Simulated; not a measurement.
# What PBE and CCSD(T) cost for C7H10Cl3HfN

C7H10Cl3HfN has 22 atoms, and is taken here as neutral and with spin multiplicity 1. A run at the CCSD(T)/def2-SVP level (248 basis functions) took 10 s, on one NVIDIA H100 GPU and 2 threads of an AMD EPYC 7R13 (Zen 3), building on an earlier run. Every run below took under a minute.

Neighbour distances include: Hf–Cl 2.38 to 2.39 Å, Hf–C 2.48 to 2.57 Å, C–N 1.37 to 1.45 Å, C–C 1.42 to 1.44 Å. Single points, computed with an electronic-structure code. Settings: no search from other starts; core potential; started from an earlier run. Hardware for each run: one NVIDIA H100 GPU and 2 threads of an AMD EPYC 7R13 (Zen 3).

| Method | Basis | Energy (hartree) | Correlation energy (hartree) | HOMO–LUMO gap (eV) | Dipole (D) | Wall time | Notes |
| --- | --- | --- | --- | --- | --- | --- | --- |
| BLYP-D4 | def2-TZVP (459 functions) | −1756.43090 | – | 2.86 | – | 3.9 s | density fitting |
| PBE-D4 | def2-TZVP (459 functions) | −1755.62936 | – | 2.88 | – | 8.5 s | density fitting |
| r²SCAN-D4 | def2-TZVP (459 functions) | −1756.33096 | – | 3.17 | 5.39 | 11 s | density fitting; also forces |
| HSE06-D4 | def2-TZVP (459 functions) | −1755.69820 | – | 3.94 | – | 7.5 s | density fitting |
| PBE0-D4 | def2-TZVP (459 functions) | −1755.74254 | – | 4.69 | 5.38 | 10 s | density fitting; also forces |
| B2PLYP | def2-TZVP (459 functions) | −1755.76918 | – | – | – | 8.0 s | 23 frozen orbitals; density fitting |
| MP2 | def2-TZVP (459 functions) | −1753.95236 | −2.20768 | – | – | 8.5 s | 23 frozen orbitals |
| RPA@PBE | def2-TZVP (459 functions) | −1755.07666 | −3.47006 | – | – | 11 s | 23 frozen orbitals |
| CCSD(T) | def2-SVP (248 functions) | −1752.82383 | −1.90794 | – | – | 10 s | 23 frozen orbitals |

No ratio to PBE-D4/def2-TZVP is drawn for the higher levels, because of different settings or a start from an earlier run. A busy host probably lengthened the runs of MP2/def2-TZVP and CCSD(T)/def2-SVP.

The CCSD(T)/def2-SVP run was launched with `dft run in.yaml --threads 2 --pin off --events-out ev --progress --plain --max-ram 32768MiB --backend cuda --devices 0, --max-vram 18GiB`.

Each time is the wall time of a single run on a shared host, where other jobs can slow it. Other jobs may have used the GPU too. The program was a development build of December 2026, and later builds may differ in speed. The results hold for the settings shown, and need not be converged.
